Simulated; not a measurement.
# CH3ClSeSi: results and run times by method

CH3ClSeSi (SMILES Cl[SiH]1C[Se]1) has 7 atoms, and is taken here as neutral and with spin multiplicity 1. A run at the CCSD(T)/def2-TZVPP level (205 basis functions) finished in 2.4 min, on 2 threads of an Arm Neoverse V1.

Neighbour distances include: Si–Se 2.21 Å, C–Se 2.04 Å, Si–Cl 2.04 Å, Si–C 1.83 Å. Single points, computed with an electronic-structure code. Each run used 2 threads of an Arm Neoverse V1.

| Method | Basis | Energy (hartree) | Correlation energy (hartree) | HOMO–LUMO gap (eV) | Dipole (D) | Wall time | Notes |
| --- | --- | --- | --- | --- | --- | --- | --- |
| BLYP-D4 | def2-TZVPP (205 functions) | −3191.27454 | – | 4.11 | – | 3.3 s |  |
| revPBE-D4 | def2-TZVPP (205 functions) | −3190.91797 | – | 4.22 | – | 3.3 s |  |
| B97M-V | def2-TZVPP (205 functions) | −3190.62426 | – | 4.76 | – | 16 s |  |
| r²SCAN-D4 | def2-TZVPP (205 functions) | −3191.16495 | – | 4.66 | 1.50 | 8.5 s | also forces |
| HSE06-D4 | def2-TZVPP (205 functions) | −3190.64185 | – | 5.43 | – | 6.5 s |  |
| PBE0-D4 | def2-TZVPP (205 functions) | −3190.65559 | – | 6.21 | – | 6.0 s |  |
| r²SCANh-D4 | def2-TZVPP (205 functions) | −3191.15721 | – | 5.40 | – | 11 s |  |
| PBE-QIDH | def2-TZVPP (205 functions) | −3190.15794 | – | – | – | 9.5 s | 20 frozen orbitals |
| MP2 | def2-QZVPP (376 functions) | −3189.13953 | −1.08723 | – | – | 29 s | 20 frozen orbitals |
| RPA@PBE | def2-TZVPP (205 functions) | −3189.12406 | −1.19732 | – | – | 7.0 s | 20 frozen orbitals |
| CCSD(T) | def2-TZVPP (205 functions) | −3188.79466 | −0.81294 | – | – | 2.4 min | 20 frozen orbitals |

With matching settings and hardware, PBE-QIDH/def2-TZVPP took about 2.9 times as long as BLYP-D4/def2-TZVPP, RPA@PBE/def2-TZVPP about 2.1 times and CCSD(T)/def2-TZVPP about 43 times. No ratio to BLYP-D4/def2-TZVPP is drawn for r²SCAN-D4/def2-TZVPP or MP2/def2-QZVPP, since the runs differ in settings.

The CCSD(T)/def2-TZVPP run was launched with `dft run in.yaml --threads 2 --pin off --events-out ev --progress --plain --max-ram 4352MiB`.

Each time is the wall time of a single run on a shared host, where other jobs can slow it. The times of the program are those of a development build of December 2026. Unless noted, its times include a search for a lower state from other starts. Results belong to these settings; their convergence is not shown here.
